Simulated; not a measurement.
Timings for C2H8F2MoO4: wPBEh and PBE0

C2H8F2MoO4 has 17 atoms, and is taken here with a charge of +1 and with spin multiplicity 2. A run at the PBE0-D4/def2-TZVPP level (416 basis functions) took 11 s, on one NVIDIA H100 GPU and 4 threads of an AMD EPYC 7R13 (Zen 3). Every run below took under five minutes.

Neighbour distances include: Mo–F 1.88 to 2.04 Å, Mo–O 1.71 to 1.96 Å, C–O 1.23 to 1.40 Å, O–H 0.78 to 1.00 Å. No bond of normal length joins C2H7F2MoO4 and H, which come within 1.37 Å. The geometry need not be a minimum. Single point with forces, computed with an electronic-structure code. Settings: def2-TZVPP (416 functions); restricted open-shell; core potential. PBE0-D4 took 11 s on one NVIDIA H100 GPU and 4 threads of an AMD EPYC 7R13 (Zen 3). Result: energy −649.07498 hartree.

Another geometry was used too. Neighbour distances include: Mo–F 1.85 to 1.89 Å, Mo–O 1.82 to 1.92 Å, C–O 1.39 Å, O–H 0.96 Å. Single point with forces, computed with an electronic-structure code. Settings: def2-SVP (183 functions); unrestricted; core potential. wPBEh took 61 s on 4 threads of an AMD EPYC 7R13 (Zen 3). Result: energy −648.57382 hartree.

The PBE0-D4/def2-TZVPP run was launched with:
    dft run in.yaml --threads 4 --pin off --events-out ev --progress --plain --max-ram 66560MiB --backend cuda --devices 0, --max-vram 37GiB

Times are wall-clock times, each measured once on a host shared with other jobs, which makes it rough. Other jobs may have used the GPU too. The program was a development build of December 2026, and later builds may differ in speed. Unless noted, its times include a search for a lower state from other starts. Results belong to these settings; their convergence is not shown here.
